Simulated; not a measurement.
# C4H13BN2 at 2 levels of theory: results, times and hardware

C4H13BN2 (SMILES BN1CCCC1.N) has 20 atoms, and is taken here as neutral and with spin multiplicity 1. A run at the r²SCAN-D4/def2-SVP level (163 basis functions) needed 2.4 s, on 4 threads of an Arm Neoverse V1.

Neighbour distances include: C–N 1.45 to 1.46 Å, C–C 1.53 Å, B–N 1.37 Å, N–H 1.01 Å. No bond of normal length joins C4H10BN and NH3, which come within 2.44 Å. Single points, computed with an electronic-structure code. Each one ran with 4 threads of an Arm Neoverse V1.
- r²SCAN-D4 (def2-SVP, 163 functions; no search from other starts): 2.4 s; energy −294.22339 hartree
- HF (STO-3G, 48 functions): 0.22 s; energy −289.08855 hartree

No cost ratio is given, since the runs differ in settings.

The r²SCAN-D4/def2-SVP run was launched with `dft run input.yaml --threads 4 --pin off --max-ram 7830MiB --events-out events.jsonl --progress --plain --runs-dir runs`.

Each time is the wall time of a single run on a shared host, where other jobs can slow it. The program was a development build of December 2026, and later builds may differ in speed. Unless noted, its times include a search for a lower state from other starts. The results hold for the settings shown, and need not be converged.
